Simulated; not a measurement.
# Timings for C3H8O2S2: r²SCAN, CCSD(T) and more

C3H8O2S2 (SMILES CCCS[SH](=O)=O) has 15 atoms, and is taken here as neutral and with spin multiplicity 1. A run at the CCSD(T)/def2-SVP level (146 basis functions) needed 34 s, on 4 threads of an Arm Neoverse V1. Every run below took under a minute.

Neighbour distances include: S–S 2.11 Å, S–O 1.45 to 1.46 Å, C–S 1.82 Å, C–C 1.52 Å. Single points, run with an electronic-structure code. Hardware for each run: 4 threads of an Arm Neoverse V1.
- MP2 (def2-TZVPP, 351 functions; 15 frozen orbitals): 10 s; energy −1064.50402 hartree, correlation energy −1.37488 hartree
- CCSD(T) (def2-SVP, 146 functions; 15 frozen orbitals): 34 s; energy −1063.65272 hartree, correlation energy −1.18124 hartree

No cost ratio is given, since the runs differ in settings.

Another geometry was used too. Neighbour distances include: S–S 2.07 Å, S–O 1.43 Å, C–S 1.82 Å, C–C 1.52 to 1.53 Å. Single point, computed with an electronic-structure code. Settings: def2-SVP (146 functions); no search from other starts. r²SCAN-D4 took 2.2 s on 4 threads of an Arm Neoverse V1. Result: energy −1065.23453 hartree.

The CCSD(T)/def2-SVP run was launched with `dft run input.yaml --threads 4 --pin off --max-ram 7830MiB --events-out events.jsonl --progress --plain --runs-dir runs`.

Times are wall-clock times, each measured once on a host shared with other jobs, which makes it rough. The times of the program are those of a development build of December 2026. Unless noted, its times include a search for a lower state from other starts. The results hold for the settings shown, and need not be converged.
